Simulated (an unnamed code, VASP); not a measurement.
# How long does HSE06 take for Sr5Zr2Ti3O15?

The system is an interface cell of composition Sr5Zr2Ti3O15. A run at the HSE06 level (25 atoms, 4×4×1 k mesh) took 13 s in the unnamed code, on one NVIDIA GB300 GPU and 8 threads of an Arm Neoverse V2.

Cell: 25 atoms, edges of 3.891, 3.891 and 20.185 Å, angles of 90°. Single point with forces, populations and analysis of states, computed with the unnamed code. Settings: plane waves to 420 eV with PAW; a 4×4×1 k mesh; no spin polarisation. HSE06 took 13 s on one NVIDIA GB300 GPU and 8 threads of an Arm Neoverse V2. Result: gap 3.38 eV, largest force 0.183 eV/Å.

The cell is the same as above. Single point with forces and stress, computed with VASP 6.6.1. Settings: plane waves to 520 eV with PAW (O, Sr_sv, Ti_sv, Zr_sv); a 5×5×1 k mesh; no spin polarisation. PBEsol result: gap 1.90 eV, largest force 0.026 eV/Å.

The HSE06 run was launched with `dft run in.yaml --threads 8 --pin off --max-ram 118750MiB --runs-dir r --events-out ev --progress --plain --backend cuda --devices 0,`.

Times are wall-clock times, each measured once on a shared host, where other jobs can slow it. Other jobs may have used the GPU too. The unnamed code was a development build of December 2026, and later builds may differ in speed. Gaps lie between the cell's highest filled and lowest empty level on the k mesh. The results hold for the settings shown, and need not be converged.
